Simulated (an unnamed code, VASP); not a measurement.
# The cost of calculations on Rh2CdS4

The system is a crystal of composition Rh2CdS4. A relaxation of cell and atoms at the r²SCAN+rVV10 level (7 atoms, 8×8×8 k mesh) took 2.1 min in the unnamed code, on 4 threads of an Arm Neoverse V1.

Starting cell: 7 atoms, space group R-3m, edges of 11.572 Å, angles of 18.2°, 18.90 Å³ per atom. Relaxation of cell and atoms, computed with the unnamed code. Further output: fields on a grid. Settings: plane waves to 500 eV with PAW; an 8×8×8 k mesh; no spin polarisation. r²SCAN+rVV10 took 2.1 min on 4 threads of an Arm Neoverse V1. Result: relaxed volume 19.55 Å³/atom, no gap.

The cell is the same as at the start above. Single point with forces, stress and fields on a grid, run with VASP 6.6.1. Settings: plane waves to 500 eV with PAW (Cd, Rh_pv, S); a 6×6×6 k mesh; no spin polarisation; PBEsol. Result: no gap, pressure 0.1 GPa, largest force 0.080 eV/Å.

The r²SCAN+rVV10 run was launched with `dft run input.yaml --threads 4 --pin off --max-ram 4608MiB --backend cpu --events-out ev --progress --plain --runs-dir out`.

Times are wall-clock times, each measured once on a shared host, where other jobs can slow it. The times of the unnamed code are those of a development build of December 2026. Results belong to these settings; their convergence is not shown here.
